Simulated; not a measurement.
# Timings for C5H8B2: r²SCAN, CCSD(T) and more

C5H8B2 (SMILES CB1C=CBC=C1) has 15 atoms, and is taken here as neutral and with spin multiplicity 1. A run at the CCSD(T)/def2-SVP level (138 basis functions) took 14 s, on 4 threads of an Arm Neoverse V2.

Neighbour distances: C–C 1.36 Å, B–C 1.57 to 1.58 Å, C–H 1.10 to 1.11 Å, B–H 1.21 Å. Single points, computed with an electronic-structure code. Hardware for each run: 4 threads of an Arm Neoverse V2.
- MP2 (def2-TZVPP, 329 functions; 7 frozen orbitals): 5.7 s; energy −244.41587 hartree, correlation energy −0.98337 hartree
- CCSD(T) (def2-SVP, 138 functions; 7 frozen orbitals): 14 s; energy −244.08388 hartree, correlation energy −0.91310 hartree

No cost ratio is given, since the runs differ in settings.

Another geometry was used too. Neighbour distances: C–C 1.35 Å, B–C 1.56 to 1.57 Å, C–H 1.09 Å, B–H 1.17 Å. Single point, run with an electronic-structure code. Settings: def2-SVP (138 functions); no search from other starts. r²SCAN-D4 took 1.2 s on 4 threads of an Arm Neoverse V2. Result: energy −244.67118 hartree.

The CCSD(T)/def2-SVP run was launched with `dft run input.yaml --threads 4 --pin off --max-ram 7830MiB --events-out events.jsonl --progress --plain --runs-dir runs`.

Each time is the wall time of a single run on a host shared with other jobs, which makes it rough. The times of the program are those of a development build of December 2026. Unless noted, its times include a search for a lower state from other starts. The results hold for the settings shown, and need not be converged.
